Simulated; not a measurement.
# Timings for ZrAu2: PBEsol and r²SCAN

The system is a crystal of composition ZrAu2. A relaxation of cell and atoms at the r²SCAN level (3 atoms, 12×12×16 k mesh) took 3.1 min, on 1 thread of an Arm Neoverse V1.

Starting cell: 3 atoms, space group P6/mmm, edges of 4.741, 4.741 and 2.791 Å, angles of 90°, 90° and 120°, 18.11 Å³ per atom. Relaxation of cell and atoms, computed with an electronic-structure code. Further output: fields on a grid. Settings: plane waves to 500 eV with PAW; a 12×12×16 k mesh; no spin polarisation. r²SCAN took 3.1 min on 1 thread of an Arm Neoverse V1. Result: relaxed volume 18.51 Å³/atom, no gap.

Starting cell: 3 atoms, space group P6/mmm, edges of 4.701, 4.701 and 2.775 Å, angles of 90°, 90° and 120°, 17.70 Å³ per atom. Relaxation of cell and atoms, run with an electronic-structure code. Settings: plane waves to 420 eV with PAW; a 12×12×16 k mesh; no spin polarisation. PBEsol took 1.9 min on 1 thread of an Arm Neoverse N1. Result: relaxed volume 18.00 Å³/atom, no gap.

The r²SCAN run was launched with `dft run input.yaml --threads 1 --pin off --max-ram 2560MiB --backend cpu --events-out ev --progress --plain --runs-dir out`.

Each time is the wall time of a single run on a shared host, where other jobs can slow it. The times of the program are those of a development build of December 2026. Results belong to these settings; their convergence is not shown here.
